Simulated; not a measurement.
What PBE and CCSD(T) cost for SiH5SO

SiH5SO has 8 atoms, and is taken here with a charge of +1 and with spin multiplicity 1. A run at the CCSD(T)/def2-TZVPP level (185 basis functions) took 43 s, on 2 threads of an Arm Neoverse V1. Every run below took under a minute.

Neighbour distances include: Si–S 2.27 Å, S–O 1.61 Å, S–H 1.36 Å, Si–H 1.47 to 1.48 Å. Single points, computed with an electronic-structure code. Settings: def2-TZVPP (185 functions). Hardware for each run: 2 threads of an Arm Neoverse V1.

Method     Energy (hartree)  Correlation energy (hartree)  HOMO–LUMO gap (eV)  Wall time  Notes
PBE-D4     −765.26598        –                             –                   2.1 s
r²SCAN-D4  −765.57396        –                             –                   4.5 s
B3LYP-D4   −765.71696        –                             –                   3.1 s
PBE0-D4    −765.32606        –                             7.74                3.0 s
ωB97M-V    −765.58766        –                             –                   10 s
CCSD(T)    −764.61569        −0.60311                      –                   43 s       11 frozen orbitals

At the same numerical settings on the same kind of machine, r²SCAN-D4 took about 2.2 times as long as PBE-D4, ωB97M-V about 4.9 times and CCSD(T) about 21 times.

The CCSD(T) run was launched with:
    dft run in.yaml --threads 2 --pin off --events-out ev --progress --plain --max-ram 4352MiB

Times are wall-clock times, each measured once on a shared host, where other jobs can slow it. The program was a development build of December 2026, and later builds may differ in speed. Unless noted, its times include a search for a lower state from other starts. The results hold for the settings shown, and need not be converged.
